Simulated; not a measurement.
# Si3H7OF: results and run times by method

Si3H7OF (SMILES O[SiH]([SiH3])[SiH2]F) has 12 atoms, and is taken here as neutral and with spin multiplicity 1. A run at the CCSD(T)/def2-SVP level (117 basis functions) finished in 6.3 s, on 2 threads of an Intel Xeon 6975P-C (Granite Rapids). Every run below took under ten seconds.

Neighbour distances include: Si–Si 2.35 Å, Si–F 1.64 Å, Si–O 1.68 Å, Si–H 1.49 to 1.50 Å. Single points, computed with an electronic-structure code. Hardware for each run: 2 threads of an Intel Xeon 6975P-C (Granite Rapids).

| Method | Basis | Energy (hartree) | Correlation energy (hartree) | Wall time | Notes |
| --- | --- | --- | --- | --- | --- |
| MP2 | def2-TZVPP (286 functions) | −1046.24873 | −0.86166 | 5.7 s | 17 frozen orbitals |
| CCSD(T) | def2-SVP (117 functions) | −1045.58569 | −0.74520 | 6.3 s | 17 frozen orbitals |

No ratio is drawn from the two times, since the runs differ in settings.

Another geometry was used too. Neighbour distances include: Si–Si 2.31 to 2.32 Å, Si–F 1.62 Å, Si–O 1.64 Å, Si–H 1.46 to 1.47 Å. Single point, run with an electronic-structure code. Settings: def2-SVP (117 functions); no search from other starts. r²SCAN-D4 took 1.3 s on 2 threads of an Intel Xeon 6975P-C (Granite Rapids). Result: energy −1047.24644 hartree, HOMO–LUMO gap 4.84 eV.

The CCSD(T)/def2-SVP run was launched with `dft run input.yaml --threads 2 --pin off --max-ram 5220MiB --events-out events.jsonl --progress --plain --runs-dir runs`.

Times are wall-clock times, each measured once on a shared host, where other jobs can slow it. The times of the program are those of a development build of December 2026. Unless noted, its times include a search for a lower state from other starts. The results hold for the settings shown, and need not be converged.
